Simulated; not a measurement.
# What PBE and CCSD(T) cost for C2H4OS

C2H4OS has 8 atoms, and is taken here as neutral and with spin multiplicity 1. A run at the CCSD(T)/def2-TZVPP level (191 basis functions) finished in 70 s, on 2 threads of an Arm Neoverse V2.

Neighbour distances: C–S 1.81 Å, C–O 1.29 to 1.43 Å, S–H 1.35 Å, C–H 1.09 to 1.11 Å. Single points, run with an electronic-structure code. Settings: def2-TZVPP (191 functions). Each run used 2 threads of an Arm Neoverse V2.

| Method | Energy (hartree) | Correlation energy (hartree) | HOMO–LUMO gap (eV) | Wall time | Notes |
| --- | --- | --- | --- | --- | --- |
| PBE-D4 | −551.63555 | – | – | 2.1 s |  |
| r²SCAN-D4 | −551.86869 | – | – | 4.8 s |  |
| B3LYP-D4 | −552.01283 | – | – | 3.2 s |  |
| PBE0-D4 | −551.66982 | – | 5.01 | 3.0 s |  |
| ωB97M-V | −551.90263 | – | – | 9.5 s |  |
| CCSD(T) | −551.20937 | −0.80014 | – | 70 s | 8 frozen orbitals |

At the same numerical settings on the same kind of machine, r²SCAN-D4 took about 2.3 times as long as PBE-D4, ωB97M-V about 4.6 times and CCSD(T) about 34 times.

The CCSD(T) run was launched with `dft run in.yaml --threads 2 --pin off --events-out ev --progress --plain --max-ram 4352MiB`.

Each time is the wall time of a single run on a host shared with other jobs, which makes it rough. The program was a development build of December 2026, and later builds may differ in speed. Unless noted, its times include a search for a lower state from other starts. The results hold for the settings shown, and need not be converged.
